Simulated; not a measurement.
# Timings for C2H3F3O: PBE, MP2 and more

C2H3F3O (SMILES FCOC(F)F) has 9 atoms, and is taken here as neutral and with spin multiplicity 3, which need not be its ground state. A run at the MP2/cc-pVDZ level (99 basis functions) finished in 32 s, on 1 thread of an Arm Neoverse V2. Every run below took under a minute.

Neighbour distances: C–F 1.33 to 1.37 Å, C–O 1.37 to 1.38 Å, C–H 1.09 Å. Single points, computed with an electronic-structure code. Settings: unrestricted. Each one ran with 1 thread of an Arm Neoverse V2.
- BLYP (cc-pVDZ, 99 functions): 22 s; energy −452.37364 hartree
- PBE (cc-pVDZ, 99 functions): 22 s; energy −451.99529 hartree
- r²SCAN (cc-pVDZ, 99 functions): 47 s; energy −452.23830 hartree
- HF (cc-pVDZ, 99 functions): 39 s; energy −450.29087 hartree
- B3LYP (6-31G*, 96 functions): 26 s; energy −452.38027 hartree
- MP2 (cc-pVDZ, 99 functions; 6 frozen orbitals): 32 s; energy −451.27659 hartree, correlation energy −0.98572 hartree

No ratio to PBE/cc-pVDZ is drawn for r²SCAN/cc-pVDZ, B3LYP/6-31G* or MP2/cc-pVDZ, because of different settings or searches for a lower state.

The MP2/cc-pVDZ run was launched with `dft run molecule.yaml --threads 1 --pin off --max-ram 2610MiB --events-out events.jsonl --progress --plain --runs-dir runs`.

Each time is the wall time of a single run on a host shared with other jobs, which makes it rough. The program was a development build of December 2026, and later builds may differ in speed. Unless noted, its times include a search for a lower state from other starts. Results belong to these settings; their convergence is not shown here.
